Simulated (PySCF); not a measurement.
# C5H2F3 at 2 levels of theory: results, times and hardware

C5H2F3 (SMILES [C-]#CC=CC(F)(F)F) has 10 atoms, and is taken here with a charge of −1 and with spin multiplicity 1. A TDDFT calculation at the PBE0/def2-SVPD level (185 basis functions) finished in 25 s in PySCF, on 1 thread of an Intel Xeon Platinum 8488C (Sapphire Rapids). Every run below took under a minute.

Neighbour distances: C–F 1.36 to 1.38 Å, C–C 1.25 to 1.46 Å, C–H 1.08 to 1.10 Å. TDDFT calculation with polarisability and fields on a grid, run with PySCF 2.14.0 (with in-house routines). Settings: def2-SVPD (185 functions); density fitting. PBE0 (6 singlets and 2 triplets) took 25 s on 1 thread of an Intel Xeon Platinum 8488C (Sapphire Rapids). Result: lowest singlet excitation 3.33 eV, HOMO–LUMO gap 4.92 eV.

Another geometry was used too. Neighbour distances: C–F 1.34 to 1.36 Å, C–C 1.26 to 1.48 Å, C–H 1.09 to 1.10 Å. TDDFT calculation with polarisability, computed with PySCF 2.14.0 (with in-house routines). Settings: def2-SVPD (185 functions); density fitting; continuum solvent, dichloromethane. B3LYP (6 singlets) took 29 s on 1 thread of an Intel Xeon Platinum 8488C (Sapphire Rapids). Result: lowest singlet excitation 3.71 eV, HOMO–LUMO gap 4.81 eV.

Times are wall-clock times, each measured once on a host shared with other jobs, which makes it rough. The results hold for the settings shown, and need not be converged.
